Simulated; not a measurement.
The cost of calculations on YRhAl

The system is a crystal of composition YRhAl. A relaxation of cell and atoms at the r²SCAN level (12 atoms, 6×8×6 k mesh) finished in 4.6 min, on 4 threads of an Intel Xeon Platinum 8259CL (Cascade Lake). Every run below took under five minutes.

Starting cell: 12 atoms, space group Pnma, edges of 6.889, 4.226 and 7.957 Å, angles of 90°, 19.30 Å³ per atom. Relaxations of cell and atoms, run with an electronic-structure code. Settings: a 6×8×6 k mesh; no spin polarisation. Each one ran with 4 threads of an Intel Xeon Platinum 8259CL (Cascade Lake).

Method      Basis        Relaxed volume (Å³/atom)  Gap (eV)  Wall time
PBE-D3(BJ)  PAW, 420 eV  18.65                     none      1.9 min
PBEsol      PAW, 420 eV  18.64                     none      2.3 min
r²SCAN      PAW, 500 eV  19.06                     none      4.6 min

No ratio to PBE-D3(BJ) is drawn for r²SCAN, since the runs differ in settings.

The r²SCAN run was launched with:
    dft run input.yaml --threads 4 --pin off --max-ram 10240MiB --backend cpu --events-out ev --progress --plain --runs-dir out

Each time is the wall time of a single run on a host shared with other jobs, which makes it rough. The program was a development build of December 2026, and later builds may differ in speed. The results hold for the settings shown, and need not be converged.
